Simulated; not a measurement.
# C3H9AlSi at 3 levels of theory: results, times and hardware

C3H9AlSi (SMILES C=[C]([AlH2])[SiH2]C) has 14 atoms, and is taken here as neutral and with spin multiplicity 1. A geometry optimisation at the PBE0-D4/STO-3G level (42 basis functions) needed 35 s, on 1 thread of an Arm Neoverse V2.

Neighbour distances at the start include: Si–C 1.82 to 1.86 Å, Al–C 1.94 Å, C–C 1.29 Å, Si–H 1.43 to 1.54 Å. Geometry optimisations, run with an electronic-structure code.
- r²SCAN-D4 (STO-3G, 42 functions): 46 s on 1 thread of an AMD EPYC 7R13 (Zen 3); energy −643.83264 hartree, dipole 0.35 D
- HF (6-31G, 71 functions): 25 s on 1 thread of an Arm Neoverse V1; energy −649.52392 hartree, dipole 0.81 D
- PBE0-D4 (STO-3G, 42 functions): 35 s on 1 thread of an Arm Neoverse V2; energy −643.58857 hartree, dipole 0.37 D

No ratio to r²SCAN-D4/STO-3G is drawn for PBE0-D4/STO-3G, since the runs differ in hardware and settings.

The PBE0-D4/STO-3G run was launched with `dft run input.yaml --threads 1 --pin off --max-ram 2048MiB --backend cpu --events-out ev --progress --plain --runs-dir out`.

Each time is the wall time of a single run on a host shared with other jobs, which makes it rough. The times of the program are those of a development build of December 2026. Unless noted, its times include a search for a lower state from other starts. The results hold for the settings shown, and need not be converged.
